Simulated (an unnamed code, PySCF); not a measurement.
# How long does ωB97X take for C3H4F?

C3H4F (SMILES F[C]1CC1) has 8 atoms, and is taken here as neutral and with spin multiplicity 2. A run at the ωB97X-D3(BJ)/def2-TZVP level (148 basis functions) needed 7.6 s in PySCF, on 1 thread of an Arm Neoverse V2.

Neighbour distances: C–F 1.34 Å, C–C 1.47 to 1.56 Å, C–H 1.10 Å. Single points, run with PySCF 2.14.0 (with in-house routines). Settings: unrestricted; density fitting. Each one ran with 1 thread of an Arm Neoverse V2.

| Method | Basis | Energy (hartree) | Dipole (D) | Wall time |
| --- | --- | --- | --- | --- |
| BP86 | def2-TZVP (148 functions) | −216.53673 | 1.70 | 6.6 s |
| TPSSh-D3(BJ) | pcseg-1 (76 functions) | −216.42134 | 1.74 | 5.5 s |
| ωB97X-D3(BJ) | def2-TZVP (148 functions) | −216.60153 | 1.81 | 7.6 s |

At the same numerical settings on the same kind of machine, ωB97X-D3(BJ)/def2-TZVP took about 1.2 times as long as BP86/def2-TZVP. No ratio to BP86/def2-TZVP is drawn for TPSSh-D3(BJ)/pcseg-1, since the runs differ in settings.

Another geometry was used too. Neighbour distances: C–F 1.35 Å, C–C 1.46 to 1.54 Å, C–H 1.08 Å. Single point, run with the unnamed code. Settings: def2-SVP (76 functions); unrestricted; no search from other starts. r²SCAN-D4 result: energy −216.17538 hartree.

The r²SCAN-D4/def2-SVP run was launched with `dft run input.yaml --threads 1 --pin off --max-ram 2610MiB --events-out events.jsonl --progress --plain --runs-dir runs`.

Each time is the wall time of a single run on a shared host, where other jobs can slow it. The results hold for the settings shown, and need not be converged.
